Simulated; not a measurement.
# The cost of calculations on NaAlF4

The system is a crystal of composition NaAlF4. A relaxation of cell and atoms at the r²SCAN+rVV10 level (6 atoms, 6×8×6 k mesh) took 49 s, on 2 threads of an AMD EPYC 7R13 (Zen 3). Every run below took under a minute.

Starting cell: 6 atoms, space group Cmmm, edges of 4.936, 2.933 and 4.937 Å, angles of 90°, 93.4° and 90°, 11.89 Å³ per atom. Relaxation of cell and atoms, run with an electronic-structure code. Settings: plane waves to 500 eV with PAW; a 6×8×6 k mesh; no spin polarisation. r²SCAN+rVV10 took 49 s on 2 threads of an AMD EPYC 7R13 (Zen 3). Result: relaxed volume 11.37 Å³/atom, gap 7.94 eV.

Starting cell: 12 atoms, space group P1, edges of 4.957, 5.754 and 5.069 Å, angles of 88.9°, 92.9° and 89.7°, 12.03 Å³ per atom. Relaxation of cell and atoms, computed with an electronic-structure code. Further output: fields on a grid. Settings: plane waves to 420 eV with PAW; a 4×4×4 k mesh; no spin polarisation. PBEsol took 55 s on one NVIDIA H100 GPU and 2 threads of an AMD EPYC 7R13 (Zen 3). Result: relaxed volume 11.89 Å³/atom, gap 6.80 eV.

The r²SCAN+rVV10 run was launched with `dft run input.yaml --threads 2 --pin off --max-ram 20275MiB --backend cpu --events-out ev --progress --plain --runs-dir out`.

Each time is the wall time of a single run on a shared host, where other jobs can slow it. Other jobs may have used the GPU too. The times of the program are those of a development build of December 2026. Gaps are read on the k mesh, which can miss the band edges. Results belong to these settings; their convergence is not shown here.
